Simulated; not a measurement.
# GaP2 at 2 levels of theory: results, times and hardware

GaP2 has 3 atoms, and is taken here with a charge of +1 and with spin multiplicity 5, which need not be its ground state. A run at the CCSD(T)/cc-pVDZ level (63 basis functions) took 29 s, on 1 thread of an Intel Xeon at 2.5 GHz. Every run below took under a minute.

Neighbour distances: Ga–P 2.20 Å. Single points, computed with an electronic-structure code. Settings: cc-pVDZ (63 functions). Each run used 1 thread of an Intel Xeon at 2.5 GHz.
- HF (unrestricted): 8.6 s; energy −2604.41789 hartree
- CCSD(T) (24 frozen orbitals; restricted open-shell; also forces): 29 s; energy −2604.64388 hartree, correlation energy −0.23581 hartree

No cost ratio is given, since the runs differ in settings. A busy host probably lengthened the run of HF.

The CCSD(T) run was launched with `dft run in.yaml --threads 1 --pin off --events-out ev --progress --plain --max-ram 2393MiB`.

Each time is the wall time of a single run on a host shared with other jobs, which makes it rough. The times of the program are those of a development build of December 2026. Unless noted, its times include a search for a lower state from other starts. Results belong to these settings; their convergence is not shown here.
